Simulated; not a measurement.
# How long does CCSD(T) take for C3H7NO2?

C3H7NO2 (SMILES COC(O)C=N) has 13 atoms, and is taken here as neutral and with spin multiplicity 1. A run at the CCSD(T)/def2-TZVPP level (284 basis functions) took 3.2 min, on 4 threads of an Intel Xeon Platinum 8375C (Ice Lake).

Neighbour distances include: C–O 1.38 to 1.41 Å, C–N 1.26 Å, C–C 1.51 Å, O–H 0.97 Å. Single points, run with an electronic-structure code. Each one ran with 4 threads of an Intel Xeon Platinum 8375C (Ice Lake).

| Method | Basis | Energy (hartree) | Correlation energy (hartree) | HOMO–LUMO gap (eV) | Dipole (D) | Wall time | Notes |
| --- | --- | --- | --- | --- | --- | --- | --- |
| PBE-D4 | def2-TZVPP (284 functions) | −323.46148 | – | 4.41 | 2.03 | 2.3 s | also forces |
| r²SCAN-D4 | def2-TZVPP (284 functions) | −323.65770 | – | 4.99 | 2.08 | 3.7 s | also forces |
| B3LYP-D4 | def2-TZVPP (284 functions) | −323.85186 | – | 6.72 | 2.12 | 3.8 s | also forces |
| PBE0-D4 | def2-TZVPP (284 functions) | −323.47335 | – | 7.23 | – | 2.4 s |  |
| ωB97X-V | def2-TZVPP (284 functions) | −323.73151 | – | 12.13 | – | 6.0 s |  |
| B2PLYP | def2-TZVPP (284 functions) | −323.58545 | – | – | – | 5.5 s | 6 frozen orbitals |
| MP2 | def2-QZVPP (552 functions) | −323.23318 | −1.26289 | – | – | 22 s | 6 frozen orbitals |
| CCSD(T) | def2-TZVPP (284 functions) | −323.21635 | −1.26097 | – | – | 3.2 min | 6 frozen orbitals |

On like hardware and at like settings, r²SCAN-D4/def2-TZVPP took about 1.6 times as long as PBE-D4/def2-TZVPP, and B3LYP-D4/def2-TZVPP about 1.7 times. No ratio to PBE-D4/def2-TZVPP is drawn for the other higher levels, since the runs differ in settings.

The CCSD(T)/def2-TZVPP run was launched with `dft run in.yaml --threads 4 --pin off --events-out ev --progress --plain --max-ram 10444MiB`.

Times are wall-clock times, each measured once on a host shared with other jobs, which makes it rough. The program was a development build of December 2026, and later builds may differ in speed. Unless noted, its times include a search for a lower state from other starts. The results hold for the settings shown, and need not be converged.
